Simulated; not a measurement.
What r²SCAN and CCSD(T) cost for CH3BFGa

CH3BFGa (SMILES FB[CH2][Ga]) has 7 atoms, and is taken here as neutral and with spin multiplicity 1. A run at the CCSD(T)/def2-TZVP level (159 basis functions) needed 49 s, on 2 threads of an Arm Neoverse V1.

Neighbour distances include: Ga–C 2.08 Å, B–F 1.34 Å, B–C 1.52 Å, C–H 1.10 to 1.11 Å. Single points, computed with an electronic-structure code. Each run used 2 threads of an Arm Neoverse V1.

Method   Basis                       Energy (hartree)  Correlation energy (hartree)  HOMO–LUMO gap (eV)  Dipole (D)  Wall time  Notes
PBE0     def2-TZVPD (195 functions)  −2089.13966       –                             4.41                2.27        5.7 s      also forces
CCSD(T)  def2-TZVP (159 functions)   −2087.86862       −0.76076                      –                   –           49 s       12 frozen orbitals

No cost ratio is given, since the runs differ in settings.

Another geometry was used too. Neighbour distances include: Ga–C 2.42 Å, B–F 1.46 Å, B–C 1.46 Å, C–H 1.08 to 1.10 Å. Single point, run with an electronic-structure code. Settings: def2-SVP (89 functions); no search from other starts. r²SCAN-D4 took 1.6 s on 2 threads of an Arm Neoverse V1. Result: energy −2089.02392 hartree.

The CCSD(T)/def2-TZVP run was launched with:
    dft run input.yaml --threads 2 --pin off --max-ram 4350MiB --events-out events.jsonl --progress --plain --runs-dir runs

Each time is the wall time of a single run on a host shared with other jobs, which makes it rough. The program was a development build of December 2026, and later builds may differ in speed. Unless noted, its times include a search for a lower state from other starts. Results belong to these settings; their convergence is not shown here.
